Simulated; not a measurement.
# The cost of calculations on C5H6F3P

C5H6F3P (SMILES FC(F)(F)P1CC=CC1) has 15 atoms, and is taken here as neutral and with spin multiplicity 1. A run at the CCSD(T)/def2-SVP level (160 basis functions) took 62 s, on 4 threads of an Arm Neoverse V2. Every run below took under five minutes.

Neighbour distances: C–P 1.87 to 1.89 Å, C–F 1.34 Å, C–C 1.34 to 1.50 Å, C–H 1.09 to 1.10 Å. Single points, computed with an electronic-structure code. Each run used 4 threads of an Arm Neoverse V2.

| Method | Basis | Energy (hartree) | Correlation energy (hartree) | HOMO–LUMO gap (eV) | Dipole (D) | Wall time | Notes |
| --- | --- | --- | --- | --- | --- | --- | --- |
| PBE0 | def2-SVPD (241 functions) | −833.93151 | – | 7.36 | 2.63 | 7.5 s | also forces |
| MP2 | def2-TZVPP (374 functions) | −833.78990 | −1.70011 | – | – | 12 s | 13 frozen orbitals |
| CCSD(T) | def2-SVP (160 functions) | −832.81259 | −1.43235 | – | – | 62 s | 13 frozen orbitals |

No ratio to PBE0/def2-SVPD is drawn for MP2/def2-TZVPP or CCSD(T)/def2-SVP, since the runs differ in settings.

Another geometry was used too. Neighbour distances: C–P 1.86 to 1.90 Å, C–F 1.34 Å, C–C 1.32 to 1.50 Å, C–H 1.08 to 1.09 Å. Single point, computed with an electronic-structure code. Settings: def2-SVP (160 functions); no search from other starts. r²SCAN-D4 took 2.2 s on 4 threads of an Arm Neoverse V2. Result: energy −834.27077 hartree.

The CCSD(T)/def2-SVP run was launched with `dft run input.yaml --threads 4 --pin off --max-ram 7830MiB --events-out events.jsonl --progress --plain --runs-dir runs`.

Times are wall-clock times, each measured once on a shared host, where other jobs can slow it. The times of the program are those of a development build of December 2026. Unless noted, its times include a search for a lower state from other starts. The results hold for the settings shown, and need not be converged.
